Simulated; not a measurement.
Timings for C6H10FO: r²SCAN, CCSD(T) and more

C6H10FO (SMILES CCCC(C#[O+])CF) has 18 atoms, and is taken here with a charge of +1 and with spin multiplicity 1. A run at the CCSD(T)/def2-SVP level (162 basis functions) finished in 63 s, on 4 threads of an Arm Neoverse V1. Every run below took under five minutes.

Neighbour distances: C–F 1.36 Å, C–O 1.13 Å, C–C 1.42 to 1.57 Å, C–H 1.10 to 1.11 Å. Single points, computed with an electronic-structure code. Hardware for each run: 4 threads of an Arm Neoverse V1.

Method   Basis                       Energy (hartree)  Correlation energy (hartree)  Wall time  Notes
MP2      def2-TZVPP (388 functions)  −408.68413        −1.46752                      13 s       8 frozen orbitals
CCSD(T)  def2-SVP (162 functions)    −408.03170        −1.29172                      63 s       8 frozen orbitals

No ratio is drawn from the two times, since the runs differ in settings.

Another geometry was used too. Neighbour distances: C–F 1.35 Å, C–O 1.12 Å, C–C 1.39 to 1.58 Å, C–H 1.09 to 1.10 Å. Single point, computed with an electronic-structure code. Settings: def2-SVP (162 functions); no search from other starts. r²SCAN-D4 took 2.3 s on 4 threads of an Arm Neoverse V1. Result: energy −408.88596 hartree.

The CCSD(T)/def2-SVP run was launched with:
    dft run input.yaml --threads 4 --pin off --max-ram 7830MiB --events-out events.jsonl --progress --plain --runs-dir runs

Times are wall-clock times, each measured once on a shared host, where other jobs can slow it. The times of the program are those of a development build of December 2026. Unless noted, its times include a search for a lower state from other starts. The results hold for the settings shown, and need not be converged.
